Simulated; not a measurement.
# Timings for Na2Te: PBE, HSE06 and more

The system is a crystal of composition Na2Te. A run at the HSE06 level (3 atoms, 4×4×4 k mesh) needed 27 s, on 2 threads of an Arm Neoverse V1.

Cell: 3 atoms, space group P-3m1, edges of 4.994, 4.994 and 5.113 Å, angles of 90°, 90° and 120°, 36.82 Å³ per atom. Single points with forces, stress, populations and fields on a grid, computed with an electronic-structure code. Settings: no spin polarisation. Hardware for each run: 2 threads of an Arm Neoverse V1.

| Method | Basis | k mesh | Gap (eV) | Pressure (GPa) | Largest force (eV/Å) | Wall time | Notes |
| --- | --- | --- | --- | --- | --- | --- | --- |
| PBE | PAW, 420 eV | 8×8×8 | 1.12 | 0.0 | 0.000 | 29 s | also bands on a path, DOS and Bader charges |
| r²SCAN | PAW, 500 eV | 8×8×8 | 1.61 | −0.3 | 0.021 | 13 s |  |
| HSE06 | PAW, 420 eV | 4×4×4 | 1.85 | −0.3 | 0.045 | 27 s |  |

No ratio to PBE is drawn for r²SCAN or HSE06, since the runs differ in settings.

The HSE06 run was launched with `dft run input.yaml --threads 2 --pin off --max-ram 2662MiB --backend cpu --events-out ev --progress --plain --runs-dir out`.

Each time is the wall time of a single run on a host shared with other jobs, which makes it rough. The program was a development build of December 2026, and later builds may differ in speed. Gaps are read on the k mesh, which can miss the band edges. The results hold for the settings shown, and need not be converged.
